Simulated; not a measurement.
# Timings for C2H9GeN: HF and r²SCAN

C2H9GeN (SMILES C[NH2+][GeH-][CH3]) has 13 atoms, and is taken here as neutral and with spin multiplicity 1. A run at the r²SCAN-D4/def2-SVP level (119 basis functions) finished in 1.9 s, on 2 threads of an Arm Neoverse V2. Every run below took under ten seconds.

Neighbour distances include: Ge–N 2.29 Å, Ge–C 2.04 Å, C–N 1.45 Å, Ge–H 1.64 Å. Single points, run with an electronic-structure code. Each one ran with 2 threads of an Arm Neoverse V2.
- r²SCAN-D4 (def2-SVP, 119 functions; no search from other starts): 1.9 s; energy −2212.90628 hartree
- HF (STO-3G, 42 functions): 0.18 s; energy −2185.49305 hartree

No ratio is drawn from the two times, since the runs differ in settings.

The r²SCAN-D4/def2-SVP run was launched with `dft run input.yaml --threads 2 --pin off --max-ram 4350MiB --events-out events.jsonl --progress --plain --runs-dir runs`.

Times are wall-clock times, each measured once on a host shared with other jobs, which makes it rough. The program was a development build of December 2026, and later builds may differ in speed. Unless noted, its times include a search for a lower state from other starts. Results belong to these settings; their convergence is not shown here.
